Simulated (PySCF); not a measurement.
# NdN4H12 at 4 levels of theory: results, times and hardware

NdN4H12 has 17 atoms, and is taken here with a charge of +3 and with spin multiplicity 1. A run at the CAM-B3LYP level (149 basis functions) finished in 10 s in PySCF, on 4 threads of an Arm Neoverse V1, building on an earlier run. Every run below took under a minute.

Neighbour distances: Nd–N 2.52 Å, N–H 1.04 Å. Single points with forces, computed with PySCF 2.14.0. Settings: Nd lcecp-1-SVP with ECP49, N def2-SVP, H def2-SVP (149 functions); density fitting; 3 f electrons in the core, outside the multiplicity; started from an earlier run. Hardware for each run: 4 threads of an Arm Neoverse V1.
- revPBE: 8.0 s; energy −259.06280 hartree, HOMO–LUMO gap 6.07 eV
- M06-L: 13 s; energy −259.07332 hartree, HOMO–LUMO gap 6.93 eV
- CAM-B3LYP: 10 s; energy −258.94208 hartree, HOMO–LUMO gap 10.99 eV
- TPSSh: 13 s; energy −259.09849 hartree, HOMO–LUMO gap 7.29 eV

No ratio to revPBE is drawn for M06-L, CAM-B3LYP or TPSSh, because of a start from an earlier run.

The CAM-B3LYP run was launched with `OMP_NUM_THREADS=4 python run.py`.

Times are wall-clock times, each measured once on a shared host, where other jobs can slow it. The results hold for the settings shown, and need not be converged.
